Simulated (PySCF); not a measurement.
# C5H8F3N at 2 levels of theory: results, times and hardware

C5H8F3N (SMILES CN(C)CC(F)=C(F)F) has 17 atoms, and is taken here as neutral and with spin multiplicity 1. A TDDFT calculation at the HSE06/def2-SVPD level (253 basis functions) finished in 58 s in PySCF, on 1 thread of an Arm Neoverse V1. Every run below took under five minutes.

Neighbour distances: C–F 1.33 to 1.35 Å, C–N 1.45 Å, C–C 1.33 to 1.51 Å, C–H 1.09 to 1.10 Å. TDDFT calculations with polarisability, computed with PySCF 2.14.0 (with in-house routines). Settings: def2-SVPD (253 functions); density fitting. Hardware for each run: 1 thread of an Arm Neoverse V1.
- HSE06 (6 singlets and 2 triplets; Tamm–Dancoff): 58 s; lowest singlet excitation 5.54 eV, HOMO–LUMO gap 6.02 eV
- PBE0 (6 singlets and 2 triplets; also fields on a grid): 59 s; lowest singlet excitation 5.57 eV, HOMO–LUMO gap 6.80 eV

No cost ratio is given, since the runs differ in settings.

Each time is the wall time of a single run on a host shared with other jobs, which makes it rough. The results hold for the settings shown, and need not be converged.
